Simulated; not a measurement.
The cost of calculations on MoNH3

MoNH3 has 5 atoms, and is taken here with a charge of +1 and with spin multiplicity 4, which need not be its ground state. A run at the RPA@PBE/def2-SVP level (60 basis functions) finished in 41 s, on 1 thread of an AMD EPYC 7R13 (Zen 3).

Neighbour distances: Mo–N 2.13 Å, N–H 1.02 Å. Single points, run with an electronic-structure code. Settings: def2-SVP (60 functions); unrestricted; core potential. Hardware for each run: 1 thread of an AMD EPYC 7R13 (Zen 3).

Method   Energy (hartree)  Correlation energy (hartree)  Wall time  Notes
PBE      −124.30837        –                             27 s
r²SCAN   −124.36920        –                             1.8 min
HF       −123.45227        –                             7.5 s
B3LYP    −124.38940        –                             57 s
PBE0     −124.29347        –                             37 s
ωB97M-V  −124.24438        –                             7.5 min
B2PLYP   −124.11996        –                             95 s       5 frozen orbitals
RPA@PBE  −123.86689        −0.43837                      41 s       5 frozen orbitals

No ratio to PBE is drawn for the higher levels, because of searches for a lower state. ⟨S²⟩ of the unrestricted determinant reaches 4.76, against 3.75 for a pure spin state.

The RPA@PBE run was launched with:
    dft run in.yaml --threads 1 --pin off --events-out ev --progress --plain --max-ram 4096MiB --backend cpu

Times are wall-clock times, each measured once on a shared host, where other jobs can slow it. The times of the program are those of a development build of December 2026. Unless noted, its times include a search for a lower state from other starts. Results belong to these settings; their convergence is not shown here.
